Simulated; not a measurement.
# Ga4H7: results and run times by method

Ga4H7 has 11 atoms, and is taken here with a charge of −1 and with spin multiplicity 3, which need not be its ground state. A run at the PBE0-D4/def2-TZVPD level (279 basis functions) needed 26 s, on 4 threads of an Arm Neoverse V2. Every run below took under a minute.

Neighbour distances: Ga–Ga 2.43 to 2.86 Å, Ga–H 1.56 to 1.83 Å. Single points, computed with an electronic-structure code. Settings: def2-TZVPD (279 functions); unrestricted; no search from other starts. Each one ran with 4 threads of an Arm Neoverse V2.
- PBE-D4 (started from an earlier run): 11 s; energy −7702.43627 hartree
- PBE0-D4: 26 s; energy −7702.59625 hartree

No cost ratio is given, since the runs differ in settings. The highest filled level lies above zero in at least one run, where the extra charge is then held only by the finite basis.

The PBE0-D4 run was launched with `dft run in.yaml --threads 4 --pin off --events-out ev --progress --plain --max-ram 4787MiB`.

Each time is the wall time of a single run on a shared host, where other jobs can slow it. The times of the program are those of a development build of December 2026. Results belong to these settings; their convergence is not shown here.
